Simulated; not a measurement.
# What PBE and r²SCAN cost for In2Te3

The system is a crystal of composition In2Te3. A run at the r²SCAN level (5 atoms, 8×8×8 k mesh) needed 23 s, on 2 threads of an AMD EPYC 7R13 (Zen 3). Every run below took under five minutes.

Cell: 5 atoms, space group R-3m, edges of 10.059 Å, angles of 24.5°, 30.85 Å³ per atom. Single points with forces, stress and bands on a path, computed with an electronic-structure code. Settings: an 8×8×8 k mesh; no spin polarisation. Each one ran with 2 threads of an AMD EPYC 7R13 (Zen 3).
- PBE (plane waves to 420 eV with PAW): 16 s; no gap, pressure 2.0 GPa, largest force 0.258 eV/Å
- r²SCAN (plane waves to 500 eV with PAW): 23 s; no gap, pressure 0.9 GPa, largest force 0.028 eV/Å

No cost ratio is given, since the runs differ in settings.

Starting cell: 5 atoms, space group R-3m, edges of 9.777 Å, angles of 25.3°, 30.10 Å³ per atom. Relaxation of cell and atoms, computed with an electronic-structure code. Settings: plane waves to 500 eV with PAW; a 6×6×6 k mesh; no spin polarisation. r²SCAN+rVV10 took 1.7 min on 2 threads of an AMD EPYC 7R13 (Zen 3). Result: relaxed volume 30.85 Å³/atom, no gap.

The r²SCAN run was launched with `dft run input.yaml --threads 2 --pin off --max-ram 29491MiB --backend cpu --events-out ev --progress --plain --runs-dir out`.

Times are wall-clock times, each measured once on a host shared with other jobs, which makes it rough. The program was a development build of December 2026, and later builds may differ in speed. The results hold for the settings shown, and need not be converged.
